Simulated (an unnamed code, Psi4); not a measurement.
# The cost of calculations on BSiH3Cl2

BSiH3Cl2 (SMILES [SiH3]B(Cl)Cl) has 7 atoms, and is taken here as neutral and with spin multiplicity 1. A run at the CCSD(T)/def2-TZVPP level (199 basis functions) finished in 32 s in the unnamed code, on 4 threads of an Arm Neoverse V1.

Neighbour distances: B–Cl 1.74 to 1.75 Å, B–Si 2.02 Å, Si–H 1.49 Å. Single points, computed with the unnamed code. Each run used 4 threads of an Arm Neoverse V1.

| Method | Basis | Energy (hartree) | Correlation energy (hartree) | HOMO–LUMO gap (eV) | Dipole (D) | Wall time | Notes |
| --- | --- | --- | --- | --- | --- | --- | --- |
| BLYP-D4 | def2-TZVPP (199 functions) | −1236.64194 | – | 4.09 | – | 1.4 s |  |
| revPBE-D4 | def2-TZVPP (199 functions) | −1236.43642 | – | 4.06 | – | 1.3 s |  |
| B97M-V | def2-TZVPP (199 functions) | −1236.35578 | – | 4.61 | – | 6.0 s |  |
| r²SCAN-D4 | def2-TZVPP (199 functions) | −1236.55166 | – | 4.52 | 0.37 | 3.4 s | also forces |
| HSE06-D4 | def2-TZVPP (199 functions) | −1236.17438 | – | 5.39 | – | 2.3 s |  |
| PBE0-D4 | def2-TZVPP (199 functions) | −1236.19877 | – | 6.17 | – | 1.9 s |  |
| r²SCANh-D4 | def2-TZVPP (199 functions) | −1236.54695 | – | 5.30 | – | 3.7 s |  |
| PBE-QIDH | def2-TZVPP (199 functions) | −1235.93700 | – | – | – | 3.3 s | 16 frozen orbitals |
| MP2 | def2-QZVPP (357 functions) | −1235.16452 | −0.65520 | – | – | 9.0 s | 16 frozen orbitals |
| RPA@PBE | def2-TZVPP (199 functions) | −1235.47003 | −1.04891 | – | – | 2.8 s | 16 frozen orbitals |
| CCSD(T) | def2-TZVPP (199 functions) | −1235.16062 | −0.68644 | – | – | 32 s | 16 frozen orbitals |

With matching settings and hardware, PBE-QIDH/def2-TZVPP took about 2.4 times as long as BLYP-D4/def2-TZVPP, RPA@PBE/def2-TZVPP about 2.0 times and CCSD(T)/def2-TZVPP about 23 times. No ratio to BLYP-D4/def2-TZVPP is drawn for r²SCAN-D4/def2-TZVPP or MP2/def2-QZVPP, since the runs differ in settings.

Neighbour distances: B–Cl 1.74 to 1.75 Å, B–Si 2.02 Å, Si–H 1.49 Å. Single points, computed with Psi4 1.11. Settings: density fitting. Each one ran with 2 threads of an Intel Xeon at 2.5 GHz (Skylake/Cascade Lake).

| Method | Basis | Energy (hartree) | Correlation energy (hartree) | HOMO–LUMO gap (eV) | Dipole (D) | Notes |
| --- | --- | --- | --- | --- | --- | --- |
| PBE-D4 | def2-TZVPP (199 functions) | −1236.08928 | – | 4.02 | 0.26 |  |
| B3LYP-D4 | def2-TZVPP (199 functions) | −1236.72259 | – | 5.81 | 0.37 |  |
| MP2 | def2-QZVPP (357 functions) | −1235.16412 | −0.65491 | – | – | 16 frozen orbitals; density fitting for correlation |
| CCSD(T) | def2-TZVPP (199 functions) | −1235.16154 | −0.68744 | – | – | 16 frozen orbitals; density fitting for correlation |

No ratio to PBE-D4/def2-TZVPP is drawn for B3LYP-D4/def2-TZVPP, MP2/def2-QZVPP or CCSD(T)/def2-TZVPP, since the runs differ in settings.

The CCSD(T)/def2-TZVPP (unnamed code) run was launched with `dft run in.yaml --threads 4 --pin off --events-out ev --progress --plain --max-ram 10444MiB`.

Each time is the wall time of a single run on a shared host, where other jobs can slow it. The times of the unnamed code are those of a development build of December 2026. Unless noted, its times include a search for a lower state from other starts. The results hold for the settings shown, and need not be converged.
